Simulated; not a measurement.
# What PBE and r²SCAN cost for MoSi2

The system is a crystal of composition MoSi2. A relaxation of cell and atoms at the r²SCAN level (6 atoms, 4×4×4 k mesh) needed 2.1 min, on 1 thread of an Arm Neoverse V1. Every run below took under five minutes.

Starting cell: 6 atoms, space group Fd-3m, edges of 5.082 Å, angles of 60°, 15.47 Å³ per atom. Relaxations of cell and atoms, run with an electronic-structure code. Settings: a 4×4×4 k mesh; no spin polarisation.
- PBE (plane waves to 420 eV with PAW): 22 s on 1 thread of an Intel Xeon 6975P-C (Granite Rapids); relaxed volume 52.33 Å³/atom, no gap
- r²SCAN (plane waves to 500 eV with PAW): 2.1 min on 1 thread of an Arm Neoverse V1; relaxed volume 52.64 Å³/atom, no gap

No cost ratio is given, since the runs differ in hardware and settings.

The r²SCAN run was launched with `dft run input.yaml --threads 1 --pin off --max-ram 3072MiB --backend cpu --events-out ev --progress --plain --runs-dir out`.

Times are wall-clock times, each measured once on a shared host, where other jobs can slow it. The times of the program are those of a development build of December 2026. The results hold for the settings shown, and need not be converged.
